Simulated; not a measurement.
# The cost of calculations on Cs3H3

Cs3H3 has 6 atoms, and is taken here as neutral and with spin multiplicity 5, which need not be its ground state. A run at the CCSD(T)/def2-TZVPP level (150 basis functions) finished in 2.3 min, on 4 threads of an Intel Xeon at 2.5 GHz, building on an earlier run.

Neighbour distances: Cs–Cs 4.79 Å, Cs–H 2.64 to 3.10 Å. No bond of normal length joins Cs3H2 and H, which come within 6.07 Å. Single points, computed with an electronic-structure code. Settings: unrestricted; core potential; started from an earlier run. Hardware for each run: 4 threads of an Intel Xeon at 2.5 GHz.

| Method | Basis | Energy (hartree) | Correlation energy (hartree) | Wall time | Notes |
| --- | --- | --- | --- | --- | --- |
| BLYP-D4 | def2-TZVP (105 functions) | −61.93011 | – | 4.5 s | no search from other starts |
| PBE-D4 | def2-TZVP (105 functions) | −62.04715 | – | 3.9 s | no search from other starts |
| r²SCAN-D4 | def2-TZVP (105 functions) | −62.05168 | – | 7.5 s | no search from other starts |
| CAM-B3LYP-D4 | def2-TZVP (105 functions) | −61.91762 | – | 7.0 s | no search from other starts |
| PBE0-D4 | def2-TZVP (105 functions) | −62.01723 | – | 12 s |  |
| ωB97M-V | def2-TZVP (105 functions) | −61.76493 | – | 42 s | no search from other starts |
| PBE-QIDH | def2-TZVP (105 functions) | −61.80889 | – | 9.5 s | no frozen orbitals; no search from other starts |
| MP2 | def2-TZVP (105 functions) | −61.42519 | −0.33115 | 1.6 s | no frozen orbitals; no search from other starts |
| RPA@PBE | def2-TZVP (105 functions) | −61.67979 | −0.62197 | 5.0 s | no frozen orbitals; no search from other starts |
| CCSD(T) | def2-TZVPP (150 functions) | −61.61068 | −0.51522 | 2.3 min | no frozen orbitals; no search from other starts |

No ratio to PBE-D4/def2-TZVP is drawn for the higher levels, because of different settings or a start from an earlier run.

The CCSD(T)/def2-TZVPP run was launched with `dft run in.yaml --threads 4 --pin off --events-out ev --progress --plain --max-ram 3916MiB`.

Times are wall-clock times, each measured once on a host shared with other jobs, which makes it rough. The program was a development build of December 2026, and later builds may differ in speed. Unless noted, its times include a search for a lower state from other starts. Results belong to these settings; their convergence is not shown here.
